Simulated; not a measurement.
# SiPNHO at 2 levels of theory: results, times and hardware

SiPNHO (SMILES N=P[Si]=O) has 5 atoms, and is taken here as neutral and with spin multiplicity 2. A run at the r²SCAN-D4/def2-SVP level (69 basis functions) took 3.6 s, on 1 thread of an Arm Neoverse V2.

Neighbour distances: Si–P 2.26 Å, P–N 1.54 Å, Si–O 1.51 Å, N–H 1.01 Å. Single points, computed with an electronic-structure code. Settings: unrestricted. Hardware for each run: 1 thread of an Arm Neoverse V2.
- r²SCAN-D4 (def2-SVP, 69 functions; no search from other starts): 3.6 s; energy −760.93452 hartree
- HF (STO-3G, 29 functions): 1.2 s; energy −750.52587 hartree

No cost ratio is given, since the runs differ in settings. ⟨S²⟩ of the unrestricted determinant reaches 1.75, against 0.75 for a pure spin state.

The r²SCAN-D4/def2-SVP run was launched with `dft run input.yaml --threads 1 --pin off --max-ram 2610MiB --events-out events.jsonl --progress --plain --runs-dir runs`.

Each time is the wall time of a single run on a shared host, where other jobs can slow it. The program was a development build of December 2026, and later builds may differ in speed. Unless noted, its times include a search for a lower state from other starts. The results hold for the settings shown, and need not be converged.
